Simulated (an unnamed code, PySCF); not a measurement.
# Timings for AsH: PBE, full CI and more

AsH has 2 atoms, and is taken here as neutral and with spin multiplicity 3, which need not be its ground state. A run at the full CI/cc-pVTZ level (57 basis functions) needed 33 s in the unnamed code, on one NVIDIA H100 GPU and 2 threads of an AMD EPYC 7R13 (Zen 3). Every run below took under a minute.

Neighbour distances: As–H 1.53 Å. The geometry need not be a minimum. Single points, computed with the unnamed code.

| Method | Basis | Energy (hartree) | Correlation energy (hartree) | Wall time | Hardware | Notes |
| --- | --- | --- | --- | --- | --- | --- |
| PBE | cc-pVTZ (57 functions) | −2236.12003 | – | 0.60 s | 1 thread, AMD EPYC 7R13 (Zen 3) | unrestricted |
| revPBE | cc-pVTZ (57 functions) | −2236.28531 | – | 0.60 s | 1 thread, AMD EPYC 7R13 (Zen 3) | unrestricted |
| r²SCAN | cc-pVTZ (57 functions) | −2236.45118 | – | 2.6 s | 1 thread, AMD EPYC 7R13 (Zen 3) | unrestricted |
| HF | cc-pVTZ (57 functions) | −2234.80692 | – | 0.42 s | 1 thread, AMD EPYC 7R13 (Zen 3) | unrestricted |
| B3LYP | cc-pVTZ (57 functions) | −2236.50538 | – | 0.81 s | 1 thread, AMD EPYC 7R13 (Zen 3) | unrestricted |
| PBE0 | cc-pVTZ (57 functions) | −2236.18857 | – | 1.5 s | 1 thread, AMD EPYC 7R13 (Zen 3) | unrestricted |
| ωB97M-V | cc-pVTZ (57 functions) | −2236.33324 | – | 3.0 s | 1 thread, AMD EPYC 7R13 (Zen 3) | unrestricted |
| PBE-QIDH | cc-pVTZ (57 functions) | −2235.81902 | – | 1.7 s | 1 thread, AMD EPYC 7R13 (Zen 3) | 14 frozen orbitals; unrestricted |
| MP2 | x2c-TZVPPall (62 functions) | −2259.81928 | −0.22755 | 0.48 s | 1 thread, Intel Xeon 6975P-C (Granite Rapids) | 9 frozen orbitals; unrestricted; no search from other starts |
| RPA@PBE | cc-pVTZ (57 functions) | −2234.99443 | −0.20497 | 0.75 s | 1 thread, AMD EPYC 7R13 (Zen 3) | 14 frozen orbitals; unrestricted |
| MRCISD+Q(4,4) | cc-pVTZ (57 functions) | −2234.92728 | – | 1.1 s | 1 thread, AMD EPYC 7R13 (Zen 3) | frozen core; restricted open-shell |
| CCSD(T) | cc-pVTZ (57 functions) | −2234.92721 | −0.12029 | 1.0 s | 1 thread, AMD EPYC 7R13 (Zen 3) | 14 frozen orbitals; unrestricted |
| CCSDT(Q) | cc-pVTZ (57 functions) | −2234.92801 | −0.12109 | 10 s | 1 thread, AMD EPYC 7R13 (Zen 3) | 14 frozen orbitals; unrestricted |
| CCSDTQ | cc-pVTZ (57 functions) | −2234.92767 | −0.12685 | 28 s | 1 × NVIDIA H100 + 2 threads, AMD EPYC 7R13 (Zen 3) | 14 frozen orbitals; restricted open-shell |
| full CI | cc-pVTZ (57 functions) | −2234.92766 | – | 33 s | 1 × NVIDIA H100 + 2 threads, AMD EPYC 7R13 (Zen 3) | 14 frozen orbitals; restricted open-shell |

No ratio to PBE/cc-pVTZ is drawn for the higher levels, because of different hardware or settings or searches for a lower state. CCSDT(Q)/cc-pVTZ lies 0.80 millihartree below CCSD(T)/cc-pVTZ. A busy host probably lengthened the run of r²SCAN/cc-pVTZ.

Neighbour distances at the start: As–H 1.53 Å. Geometry optimisations, computed with the unnamed code. Settings: unrestricted.

| Method | Basis | Energy (hartree) | Correlation energy (hartree) | Dipole (D) | Wall time | Hardware | Notes |
| --- | --- | --- | --- | --- | --- | --- | --- |
| PBE-D4 | def2-TZVPP (62 functions) | −2236.07887 | – | 0.15 | 9.7 s | 1 thread, Intel Xeon at 2.5 GHz (Skylake/Cascade Lake) |  |
| r²SCAN-D4 | def2-TZVPP (62 functions) | −2236.40962 | – | 0.24 | 18 s | 1 thread, Intel Xeon at 2.5 GHz (Skylake/Cascade Lake) |  |
| B3LYP-D4 | def2-TZVPP (62 functions) | −2236.46361 | – | 0.14 | 13 s | 1 thread, Intel Xeon at 2.5 GHz (Skylake/Cascade Lake) |  |
| B2PLYP | def2-TZVPP (62 functions) | −2236.04582 | – | – | 28 s | 1 thread, Intel Xeon at 2.5 GHz (Skylake/Cascade Lake) | 9 frozen orbitals |
| MP2 | def2-TZVPP (62 functions) | −2234.98598 | −0.22177 | – | 13 s | 1 thread, Intel Xeon at 2.5 GHz (Skylake/Cascade Lake) | 9 frozen orbitals |
| CCSD(T) | cc-pV(T+d)Z | −2234.99535 | −0.18837 | – | 18 s | 2 threads, AMD EPYC 7R43 (Zen 3) | 9 frozen orbitals |

No ratio to PBE-D4/def2-TZVPP is drawn for the higher levels, because of different hardware or settings or possibly different numbers of steps.

Neighbour distances: As–H 1.53 Å. Single points, computed with PySCF 2.14.0. Settings: def2-TZVPP (62 functions); unrestricted; density fitting. Each one ran with 1 thread of an AMD EPYC (Zen 3).

| Method | Energy (hartree) | Dipole (D) | Notes |
| --- | --- | --- | --- |
| PBE-D4 | −2236.07885 | 0.17 |  |
| r²SCAN-D4 | −2236.40968 | 0.24 |  |
| B3LYP-D4 | −2236.46365 | 0.15 |  |
| PBE-QIDH | −2235.77664 | – | 14 frozen orbitals |

The full CI/cc-pVTZ run was launched with `dft run in.yaml --threads 2 --pin off --events-out ev --progress --plain --max-ram 24576MiB --backend cuda --devices 0, --max-vram 18GiB`.

Times are wall-clock times, each measured once on a shared host, where other jobs can slow it. Other jobs may have used the GPU too. The times of the unnamed code are those of a development build of December 2026. Unless noted, its times include a search for a lower state from other starts. Results belong to these settings; their convergence is not shown here.
